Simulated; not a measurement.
# The cost of calculations on C5H10S

C5H10S (SMILES SC1CCCC1) has 16 atoms, and is taken here as neutral and with spin multiplicity 3, which need not be its ground state. A run at the CCSD(T)/def2-mTZVPP level (172 basis functions) finished in 23 s, on one NVIDIA H100 GPU and 2 threads of an AMD EPYC 7R13 (Zen 3). Every run below took under a minute.

Neighbour distances: C–S 1.81 Å, C–C 1.52 to 1.55 Å, S–H 1.34 Å, C–H 1.09 to 1.10 Å. Single point, computed with an electronic-structure code. Settings: def2-mTZVPP (172 functions); unrestricted. CCSD(T) (no frozen orbitals) took 23 s on one NVIDIA H100 GPU and 2 threads of an AMD EPYC 7R13 (Zen 3). Result: energy −593.65574 hartree, correlation energy −1.09684 hartree.

A busy host probably lengthened the run of CCSD(T).

Another geometry was used too. Neighbour distances: C–S 1.84 Å, C–C 1.53 to 1.55 Å, S–H 1.34 Å, C–H 1.09 to 1.10 Å. Single point with forces, computed with an electronic-structure code. Settings: def2-TZVP (252 functions); unrestricted. B3LYP-D4 took 11 s on 4 threads of an Intel Xeon at 2.7 GHz. Result: energy −594.68839 hartree, dipole 1.40 D.

The CCSD(T)/def2-mTZVPP run was launched with `dft run in.yaml --threads 2 --pin off --events-out ev --progress --plain --max-ram 32768MiB --backend cuda --devices 0, --max-vram 18GiB`.

Times are wall-clock times, each measured once on a host shared with other jobs, which makes it rough. Other jobs may have used the GPU too. The times of the program are those of a development build of December 2026. Unless noted, its times include a search for a lower state from other starts. The results hold for the settings shown, and need not be converged.
